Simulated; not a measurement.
The cost of calculations on SnGeH6

SnGeH6 has 8 atoms, and is taken here with a charge of −1 and with spin multiplicity 2. A run at the B3LYP/def2-TZVP level (134 basis functions) finished in 8.1 s, on 1 thread of an Arm Neoverse V1. Every run below took under ten seconds.

Neighbour distances: Sn–Ge 2.93 Å, Sn–H 1.77 to 1.84 Å, Ge–H 1.57 to 1.60 Å. Single points, computed with an electronic-structure code. Settings: def2-TZVP (134 functions); unrestricted; core potential. Each run used 1 thread of an Arm Neoverse V1.

Method  Energy (hartree)  Wall time
PBE     −2294.55477       6.0 s
HF      −2292.16171       4.5 s
B3LYP   −2295.02223       8.1 s

No ratio to PBE is drawn for B3LYP, because of searches for a lower state.

The B3LYP run was launched with:
    dft run molecule.yaml --threads 1 --pin off --max-ram 3480MiB --events-out events.jsonl --progress --plain --runs-dir runs

Times are wall-clock times, each measured once on a host shared with other jobs, which makes it rough. The program was a development build of December 2026, and later builds may differ in speed. Unless noted, its times include a search for a lower state from other starts. The results hold for the settings shown, and need not be converged.
